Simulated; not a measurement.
# The cost of calculations on LiBi2O2I2

The system is a crystal of composition LiBi2O2I2. A relaxation of cell and atoms at the r²SCAN level (7 atoms, 10×10×4 k mesh) took 9.4 min, on 1 thread of an Arm Neoverse V2.

Starting cell: 7 atoms, space group P-4m2, edges of 4.233, 4.233 and 10.000 Å, angles of 90°, 25.60 Å³ per atom. Relaxations of cell and atoms, run with an electronic-structure code. Settings: a 10×10×4 k mesh; no spin polarisation. Hardware for each run: 1 thread of an Arm Neoverse V2.
- PBE (plane waves to 420 eV with PAW): 4.2 min; relaxed volume 25.70 Å³/atom, no gap
- r²SCAN (plane waves to 500 eV with PAW): 9.4 min; relaxed volume 25.11 Å³/atom, no gap

No ratio is drawn from the two times, since the runs differ in settings.

The r²SCAN run was launched with `dft run input.yaml --threads 1 --pin off --max-ram 3072MiB --backend cpu --events-out ev --progress --plain --runs-dir out`.

Times are wall-clock times, each measured once on a host shared with other jobs, which makes it rough. The times of the program are those of a development build of December 2026. Results belong to these settings; their convergence is not shown here.
